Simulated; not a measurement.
# Timings for YbB6: PBE and r²SCAN

The system is a crystal of composition YbB6. A run at the r²SCAN level (7 atoms, 12×12×12 k mesh) took 96 s, on 1 thread of an Intel Xeon at 2.7 GHz. Every run below took under five minutes.

Starting cell: 7 atoms, space group Imm2, edges of 4.829 Å, angles of 140.5°, 76.5° and 117.4°, 8.86 Å³ per atom. Relaxation of cell and atoms, run with an electronic-structure code. Settings: plane waves to 420 eV with PAW; a 12×12×12 k mesh; no spin polarisation. PBE took 2.9 min on 1 thread of an Intel Xeon at 2.7 GHz. Result: relaxed volume 8.85 Å³/atom, no gap.

Another cell: 7 atoms, space group Imm2, edges of 4.828 Å, angles of 140.5°, 76.6° and 117.4°, 8.85 Å³ per atom. Single point with forces and stress, computed with an electronic-structure code. Settings: plane waves to 500 eV with PAW; a 12×12×12 k mesh; no spin polarisation. r²SCAN took 96 s on 1 thread of an Intel Xeon at 2.7 GHz. Result: no gap, pressure −0.8 GPa, largest force 0.084 eV/Å.

The r²SCAN run was launched with `dft run input.yaml --threads 1 --pin off --max-ram 2560MiB --backend cpu --events-out ev --progress --plain --runs-dir out`.

Each time is the wall time of a single run on a shared host, where other jobs can slow it. The times of the program are those of a development build of December 2026. The results hold for the settings shown, and need not be converged.
